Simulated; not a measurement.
The cost of calculations on In3P3

In3P3 has 6 atoms, and is taken here with a charge of +1 and with spin multiplicity 2. A run at the CCSD(T)/def2-SVP level (132 basis functions) took 2.2 min, on 4 threads of an Arm Neoverse V1, building on an earlier run.

Neighbour distances: In–P 2.85 to 2.87 Å, P–P 2.12 to 2.18 Å. Single points, run with an electronic-structure code. Settings: unrestricted; no search from other starts. Hardware for each run: 4 threads of an Arm Neoverse V1.

Method     Basis                      Energy (hartree)  Correlation energy (hartree)  Wall time  Notes
PBE-D4     def2-TZVP (261 functions)  −1593.99440       –                             13 s       core potential; started from an earlier run; also forces
r²SCAN-D4  def2-TZVP (261 functions)  −1594.55174       –                             29 s       core potential; started from an earlier run
HF         STO-3G (108 functions)     −18059.25308      –                             11 s
LC-ωPBE    def2-TZVP (261 functions)  −1594.09365       –                             42 s       core potential; started from an earlier run
PBE0-D4    def2-TZVP (261 functions)  −1594.04538       –                             38 s       core potential; started from an earlier run
PBE-QIDH   def2-TZVP (261 functions)  −1593.13646       –                             49 s       27 frozen orbitals; core potential; started from an earlier run
MP2        def2-TZVP (261 functions)  −1591.01853       −1.23530                      30 s       27 frozen orbitals; core potential; started from an earlier run
CCSD(T)    def2-SVP (132 functions)   −1590.04179       −0.62167                      2.2 min    27 frozen orbitals; core potential; started from an earlier run

No ratio to PBE-D4/def2-TZVP is drawn for the higher levels, since the runs differ in settings. ⟨S²⟩ of the unrestricted determinant reaches 1.66, against 0.75 for a pure spin state.

The CCSD(T)/def2-SVP run was launched with:
    dft run in.yaml --threads 4 --pin off --events-out ev --progress --plain --max-ram 4787MiB

Each time is the wall time of a single run on a shared host, where other jobs can slow it. The times of the program are those of a development build of December 2026. The results hold for the settings shown, and need not be converged.
